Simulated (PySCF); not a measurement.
# C8H6FO at 3 levels of theory: results, times and hardware

C8H6FO (SMILES [O-]C=C(F)c1ccccc1) has 16 atoms, and is taken here with a charge of −1 and with spin multiplicity 1. An NMR calculation at the PBE0/pcSseg-1 level (200 basis functions) took 29 s in PySCF, on 1 thread of an Arm Neoverse V2. Every run below took under five minutes.

Neighbour distances: C–F 1.40 Å, C–O 1.24 Å, C–C 1.37 to 1.42 Å, C–H 1.08 to 1.12 Å. NMR calculations, run with PySCF 2.14.0 (with in-house routines). Settings: density fitting. Hardware for each run: 1 thread of an Arm Neoverse V2.
- KT3 (def2-SVPD, 254 functions; also field gradients and a triplet excitation): 60 s; mean C shielding 78.3 ppm, mean H shielding 25.06 ppm, HOMO–LUMO gap 2.51 eV
- PW91 (6-311G**, 216 functions; continuum solvent, dimethylsulfoxide): 22 s; mean C shielding 57.0 ppm, mean H shielding 24.68 ppm, HOMO–LUMO gap 2.70 eV
- PBE0 (pcSseg-1, 200 functions; also field gradients and a triplet excitation): 29 s; mean C shielding 56.2 ppm, mean H shielding 24.77 ppm, HOMO–LUMO gap 4.10 eV

No ratio to KT3/def2-SVPD is drawn for PBE0/pcSseg-1, since the runs differ in settings.

Each time is the wall time of a single run on a shared host, where other jobs can slow it. Results belong to these settings; their convergence is not shown here.
